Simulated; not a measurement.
# CH4BInSi at 4 levels of theory: results, times and hardware

CH4BInSi has 8 atoms, and is taken here as neutral and with spin multiplicity 1. A run at the CCSD(T)/def2-SVP level (92 basis functions) finished in 25 s, on 1 thread of an AMD EPYC (Zen 3). Every run below took under a minute.

Neighbour distances include: In–C 2.33 Å, Si–C 1.82 Å, B–C 1.36 Å, Si–H 1.50 to 1.52 Å. Single points, run with an electronic-structure code. Settings: core potential. Hardware for each run: 1 thread of an AMD EPYC (Zen 3).
- PBE0 (def2-TZVPD, 209 functions; also forces): 31 s; energy −544.77971 hartree, HOMO–LUMO gap 4.56 eV, dipole 2.01 D
- MP2 (def2-TZVPP, 210 functions; 11 frozen orbitals): 25 s; energy −543.68662 hartree, correlation energy −0.65662 hartree
- CCSD(T) (def2-SVP, 92 functions; 11 frozen orbitals): 25 s; energy −543.29546 hartree, correlation energy −0.44598 hartree

No ratio to PBE0/def2-TZVPD is drawn for MP2/def2-TZVPP or CCSD(T)/def2-SVP, since the runs differ in settings.

Another geometry was used too. Neighbour distances include: In–C 2.37 Å, Si–C 1.84 Å, B–C 1.36 Å, Si–H 1.48 to 1.54 Å. Single point, computed with an electronic-structure code. Settings: def2-SVP (92 functions); no search from other starts; core potential. r²SCAN-D4 took 5.7 s on 1 thread of an AMD EPYC (Zen 3). Result: energy −544.81068 hartree.

The CCSD(T)/def2-SVP run was launched with `dft run input.yaml --threads 1 --pin off --max-ram 2610MiB --events-out events.jsonl --progress --plain --runs-dir runs`.

Each time is the wall time of a single run on a shared host, where other jobs can slow it. The times of the program are those of a development build of December 2026. Unless noted, its times include a search for a lower state from other starts. The results hold for the settings shown, and need not be converged.
